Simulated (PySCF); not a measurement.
# The cost of calculations on BiO2

BiO2 has 3 atoms, and is taken here with a charge of +1 and with spin multiplicity 1. A run at the PBE0 level (54 basis functions) took 1.5 s in PySCF, on 2 threads of an Arm Neoverse N1, building on an earlier run. Every run below took under ten seconds.

Neighbour distances: Bi–O 1.92 Å. Single points with forces, computed with PySCF 2.14.0. Settings: Bi def2-SVP with ECP60, O def2-SVP (54 functions); density fitting; started from an earlier run. Hardware for each run: 2 threads of an Arm Neoverse N1.

| Method | Energy (hartree) | HOMO–LUMO gap (eV) | Wall time |
| --- | --- | --- | --- |
| M06-L | −364.58271 | 2.19 | 2.3 s |
| HF | −362.59510 | 11.96 | 0.80 s |
| PBE0 | −364.28133 | 4.23 | 1.5 s |
| TPSSh | −364.39456 | 2.89 | 2.0 s |

No ratio to M06-L is drawn for PBE0 or TPSSh, because of a start from an earlier run.

The PBE0 run was launched with `OMP_NUM_THREADS=2 python run.py`.

Times are wall-clock times, each measured once on a host shared with other jobs, which makes it rough. The results hold for the settings shown, and need not be converged.
